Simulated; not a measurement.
# C6H6BN: results and run times by method

C6H6BN (SMILES CC1=C(C#N)BC=C1) has 14 atoms, and is taken here as neutral and with spin multiplicity 1. A run at the CCSD(T)/def2-SVP level (142 basis functions) needed 81 s, on 2 threads of an Intel Xeon at 2.5 GHz (Skylake/Cascade Lake). Every run below took under five minutes.

Neighbour distances include: C–N 1.16 Å, C–C 1.34 to 1.51 Å, B–C 1.58 Å, C–H 1.09 to 1.10 Å. Single points, run with an electronic-structure code. Hardware for each run: 2 threads of an Intel Xeon at 2.5 GHz (Skylake/Cascade Lake).
- MP2 (def2-TZVPP, 332 functions; 8 frozen orbitals): 44 s; energy −311.11335 hartree, correlation energy −1.21376 hartree
- CCSD(T) (def2-SVP, 142 functions; 8 frozen orbitals): 81 s; energy −310.65789 hartree, correlation energy −1.10143 hartree

No ratio is drawn from the two times, since the runs differ in settings.

Another geometry was used too. Neighbour distances include: C–N 1.15 Å, C–C 1.34 to 1.48 Å, B–C 1.57 to 1.58 Å, C–H 1.08 to 1.09 Å. Single point, computed with an electronic-structure code. Settings: def2-SVP (142 functions); no search from other starts. r²SCAN-D4 took 7.2 s on 2 threads of an Intel Xeon at 2.5 GHz (Skylake/Cascade Lake). Result: energy −311.36215 hartree, HOMO–LUMO gap 1.70 eV.

The CCSD(T)/def2-SVP run was launched with `dft run input.yaml --threads 2 --pin off --max-ram 5220MiB --events-out events.jsonl --progress --plain --runs-dir runs`.

Times are wall-clock times, each measured once on a host shared with other jobs, which makes it rough. The times of the program are those of a development build of December 2026. Unless noted, its times include a search for a lower state from other starts. Results belong to these settings; their convergence is not shown here.
